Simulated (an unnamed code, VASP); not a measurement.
# The cost of calculations on Be2CuO2Br2

The system is a crystal of composition Be2CuO2Br2. A run at the PBE0 level (7 atoms, 3×3×3 k mesh) took 22 min in VASP, with 1 MPI rank on an Intel Xeon Platinum 8375C (Ice Lake).

Starting cell: 7 atoms, space group I4/mmm, edges of 3.525, 3.525 and 8.238 Å, angles of 77.6°, 77.6° and 90°, 13.94 Å³ per atom. Relaxation of cell and atoms, computed with the unnamed code. Settings: plane waves to 420 eV with PAW; a 5×5×5 k mesh; no spin polarisation; PBE. Result: relaxed volume 17.68 Å³/atom, no gap.

The cell is the same as at the start above. Single point with forces and stress, computed with VASP 6.6.1. Settings: plane waves to 520 eV with PAW (Be, Br, Cu, O); a 3×3×3 k mesh; no spin polarisation. PBE0 took 22 min with 1 MPI rank on an Intel Xeon Platinum 8375C (Ice Lake). Result: no gap, pressure 6.7 GPa, largest force 2.245 eV/Å.

The forces show that the atoms are well away from equilibrium. The time of PBE0 includes a first step with PBE, which took 42 s.

Each step of the PBE0 run was launched with `mpirun -np 1 vasp_std > vasp.out`.

Each time is the wall time of a single run on a shared host, where other jobs can slow it. The 3×3×3 mesh is coarse, and a denser one would cost more. Results belong to these settings; their convergence is not shown here.
